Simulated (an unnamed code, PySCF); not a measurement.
How long does CCSD(T) take for C2H10NPSi2?

C2H10NPSi2 (SMILES C=C[SiH2]N[SiH2]P) has 16 atoms, and is taken here as neutral and with spin multiplicity 1. A run at the CCSD(T)/def2-SVP level (146 basis functions) needed 17 s in the unnamed code, on 4 threads of an Intel Xeon Platinum 8488C (Sapphire Rapids).

Neighbour distances include: Si–P 2.24 Å, Si–N 1.72 to 1.74 Å, Si–C 1.88 Å, C–C 1.32 Å. NMR calculations, run with PySCF 2.14.0 (with in-house routines). Settings: pcSseg-1 (173 functions); density fitting. Each one ran with 1 thread of an Arm Neoverse V1.

Method  Mean C shielding (ppm)  Mean H shielding (ppm)  HOMO–LUMO gap (eV)
B97-D   45.1                    27.73                   4.48
PBE0    43.3                    27.54                   6.67

Another geometry was used too. Neighbour distances include: Si–P 2.27 Å, Si–N 1.74 Å, Si–C 1.87 Å, C–C 1.34 Å. Single points, run with the unnamed code. Each one ran with 4 threads of an Intel Xeon Platinum 8488C (Sapphire Rapids).

Method   Basis                       Energy (hartree)  Correlation energy (hartree)  Wall time  Notes
MP2      def2-TZVPP (359 functions)  −1055.67966       −0.94076                      12 s       18 frozen orbitals
CCSD(T)  def2-SVP (146 functions)    −1055.12256       −0.86598                      17 s       18 frozen orbitals

No ratio is drawn from the two times, since the runs differ in settings.

Another geometry was used too. Neighbour distances include: Si–P 2.25 Å, Si–N 1.73 to 1.74 Å, Si–C 1.88 Å, C–C 1.32 Å. Single point, computed with the unnamed code. Settings: def2-SVP (146 functions); no search from other starts. r²SCAN-D4 took 1.7 s on 4 threads of an Intel Xeon Platinum 8488C (Sapphire Rapids). Result: energy −1056.78783 hartree.

The CCSD(T)/def2-SVP run was launched with:
    dft run input.yaml --threads 4 --pin off --max-ram 7830MiB --events-out events.jsonl --progress --plain --runs-dir runs

Times are wall-clock times, each measured once on a shared host, where other jobs can slow it. The times of the unnamed code are those of a development build of December 2026. Unless noted, its times include a search for a lower state from other starts. Results belong to these settings; their convergence is not shown here.
